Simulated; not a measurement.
# What PBE and r²SCAN cost for LaNiGa2

The system is a crystal of composition LaNiGa2. A relaxation at fixed volume at the r²SCAN level (8 atoms, 10×10×6 k mesh) finished in 3.3 min, on 8 threads of an Intel Xeon Platinum 8559C (Emerald Rapids).

Starting cell: 8 atoms, space group Cmcm, edges of 5.910, 5.910 and 6.907 Å, angles of 90°, 90° and 139.5°, 19.59 Å³ per atom. Relaxation at fixed volume, run with an electronic-structure code. Further output: populations. Settings: plane waves to 500 eV with PAW; a 10×10×6 k mesh; spin-polarised. r²SCAN took 3.3 min on 8 threads of an Intel Xeon Platinum 8559C (Emerald Rapids). Result: no gap.

Starting cell: 8 atoms, space group Cmcm, edges of 5.307, 5.307 and 7.104 Å, angles of 90°, 90° and 133.6°, 18.11 Å³ per atom. Relaxation of cell and atoms, run with an electronic-structure code. Settings: plane waves to 420 eV with PAW; a 10×10×6 k mesh; no spin polarisation. PBE took 14 min on 2 threads of an Arm Neoverse V1. Result: relaxed volume 19.62 Å³/atom, no gap.

The r²SCAN run was launched with `dft run input.yaml --threads 8 --pin off --max-ram 22528MiB --backend cpu --events-out ev --progress --plain --runs-dir out`.

Each time is the wall time of a single run on a shared host, where other jobs can slow it. The program was a development build of December 2026, and later builds may differ in speed. With spin, its times can include a search for a lower state. Some runs may not have reached the lowest state. The results hold for the settings shown, and need not be converged.
